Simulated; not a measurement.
# Ge3Te2 at 5 levels of theory: results, times and hardware

Ge3Te2 has 5 atoms, and is taken here as neutral and with spin multiplicity 3, which need not be its ground state. A run at the MP2/def2-TZVP level (244 basis functions) finished in 23 s, on 4 threads of an Arm Neoverse V2, building on an earlier run.

Neighbour distances: Ge–Te 2.76 Å. Single points, computed with an electronic-structure code. Settings: def2-TZVP (244 functions); unrestricted; no search from other starts; core potential; started from an earlier run. Each run used 4 threads of an Arm Neoverse V2.

| Method | Energy (hartree) | Correlation energy (hartree) | Wall time | Notes |
| --- | --- | --- | --- | --- |
| PBE-D4 | −6766.26195 | – | 9.0 s |  |
| r²SCAN-D4 | −6767.36473 | – | 21 s |  |
| LC-ωPBE | −6766.34478 | – | 25 s |  |
| PBE0-D4 | −6766.43154 | – | 19 s |  |
| MP2 | −6761.81111 | −1.63375 | 23 s | 35 frozen orbitals |

No ratio to PBE-D4 is drawn for the higher levels, because of a start from an earlier run.

The MP2 run was launched with `dft run in.yaml --threads 4 --pin off --events-out ev --progress --plain --max-ram 4787MiB`.

Times are wall-clock times, each measured once on a host shared with other jobs, which makes it rough. The times of the program are those of a development build of December 2026. Results belong to these settings; their convergence is not shown here.
